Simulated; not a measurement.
# Timings for WH4ClF3: PBE and PBE0

WH4ClF3 has 9 atoms, and is taken here as neutral and with spin multiplicity 1. A geometry optimisation at the PBE0-D4/def2-SVP level (112 basis functions) finished in 67 s, on 2 threads of an Arm Neoverse V1. Every run below took under five minutes.

Neighbour distances at the start: W–F 1.87 to 1.88 Å, W–H 1.65 to 1.71 Å, Cl–H 1.33 Å. No bond of normal length joins WH3F3 and HCl, which come within 1.86 Å. Geometry optimisation, computed with an electronic-structure code. Settings: def2-SVP (112 functions); core potential. PBE0-D4 took 67 s on 2 threads of an Arm Neoverse V1. Result: energy −828.46016 hartree, dipole 2.50 D.

Neighbour distances at the start: W–F 1.84 to 1.93 Å, W–H 1.68 to 1.73 Å, Cl–H 1.34 Å. No bond of normal length joins WH3F3 and HCl, which come within 1.86 Å. Geometry optimisation, run with an electronic-structure code. Settings: def2-SVP (112 functions); core potential. PBE-D4 took 47 s on 2 threads of an Arm Neoverse N1. Result: energy −828.50744 hartree, dipole 1.57 D.

The PBE0-D4 run was launched with `dft run input.yaml --threads 2 --pin off --max-ram 3072MiB --backend cpu --events-out ev --progress --plain --runs-dir out`.

Times are wall-clock times, each measured once on a host shared with other jobs, which makes it rough. The times of the program are those of a development build of December 2026. Unless noted, its times include a search for a lower state from other starts. Results belong to these settings; their convergence is not shown here.
